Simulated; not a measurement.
# Tc2N at 2 levels of theory: results, times and hardware

The system is a crystal of composition Tc2N. A run at the r²SCAN level (6 atoms, 12×12×4 k mesh) took 17 s, on 2 threads of an Intel Xeon 6975P-C (Granite Rapids).

Cell: 6 atoms, space group P6_3/mmc, edges of 2.825, 2.825 and 9.681 Å, angles of 90°, 90° and 120°, 11.15 Å³ per atom. Single points with forces, stress, Bader charges and fields on a grid, run with an electronic-structure code. Settings: plane waves to 600 eV with PAW; a 12×12×4 k mesh; no spin polarisation. Hardware for each run: 2 threads of an Intel Xeon 6975P-C (Granite Rapids).
- PBE: 17 s; no gap, pressure 4.2 GPa, largest force 0.090 eV/Å
- r²SCAN: 17 s; no gap, pressure −0.6 GPa, largest force 0.024 eV/Å

No cost ratio is given, since the runs differ in settings.

The r²SCAN run was launched with `dft run input.yaml --threads 2 --pin off --max-ram 4096MiB --backend cpu --events-out ev --progress --plain --runs-dir out`.

Times are wall-clock times, each measured once on a host shared with other jobs, which makes it rough. The times of the program are those of a development build of December 2026. Results belong to these settings; their convergence is not shown here.
